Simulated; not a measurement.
# How long does r²SCAN take for C4H10Sn?

C4H10Sn (SMILES C[C](C)(C)[SnH]) has 15 atoms, and is taken here as neutral and with spin multiplicity 1. A run at the r²SCAN-D4/def2-SVP level (132 basis functions) needed 3.0 s, on 2 threads of an Arm Neoverse V2. Every run below took under ten seconds.

Neighbour distances: Sn–C 2.32 Å, C–C 1.53 Å, Sn–H 1.81 Å, C–H 1.09 Å. Single points, computed with an electronic-structure code. Each one ran with 2 threads of an Arm Neoverse V2.
- r²SCAN-D4 (def2-SVP, 132 functions; no search from other starts; core potential): 3.0 s; energy −372.56326 hartree
- HF (STO-3G, 57 functions): 0.52 s; energy −6118.69582 hartree

No cost ratio is given, since the runs differ in settings.

The r²SCAN-D4/def2-SVP run was launched with `dft run input.yaml --threads 2 --pin off --max-ram 4350MiB --events-out events.jsonl --progress --plain --runs-dir runs`.

Each time is the wall time of a single run on a host shared with other jobs, which makes it rough. The program was a development build of December 2026, and later builds may differ in speed. Unless noted, its times include a search for a lower state from other starts. Results belong to these settings; their convergence is not shown here.
